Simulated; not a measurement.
C9H5N at 5 levels of theory: results, times and hardware

C9H5N (SMILES N#CC#Cc1ccccc1) has 15 atoms, and is taken here as neutral and with spin multiplicity 1. A geometry optimisation at the B3LYP-D4/def2-TZVP level (340 basis functions) needed 61 s, on 4 threads of an Arm Neoverse V2.

Neighbour distances at the start: C–N 1.18 Å, C–C 1.23 to 1.42 Å, C–H 1.10 Å. Geometry optimisations, computed with an electronic-structure code.

Method     Basis                      Energy (hartree)  Dipole (D)  Wall time  Hardware
LDA        def2-SVP (165 functions)   −396.73520        5.80        9.0 s      4 threads, Arm Neoverse V1
r²SCAN-D4  def2-TZVP (340 functions)  −400.55979        6.15        52 s       4 threads, Arm Neoverse V2
HF         6-31G* (160 functions)     −398.11307        5.97        17 s       4 threads, Arm Neoverse V1
B3LYP-D4   def2-TZVP (340 functions)  −400.82024        6.03        61 s       4 threads, Arm Neoverse V2
PBE0-D4    def2-TZVP (340 functions)  −400.31466        6.02        65 s       4 threads, Arm Neoverse V1

No ratio to LDA/def2-SVP is drawn for r²SCAN-D4/def2-TZVP, B3LYP-D4/def2-TZVP or PBE0-D4/def2-TZVP, since the runs differ in hardware or settings.

The B3LYP-D4/def2-TZVP run was launched with:
    dft run input.yaml --threads 4 --pin off --max-ram 10240MiB --backend cpu --events-out ev --progress --plain --runs-dir out

Each time is the wall time of a single run on a host shared with other jobs, which makes it rough. The times of the program are those of a development build of December 2026. Unless noted, its times include a search for a lower state from other starts. The results hold for the settings shown, and need not be converged.
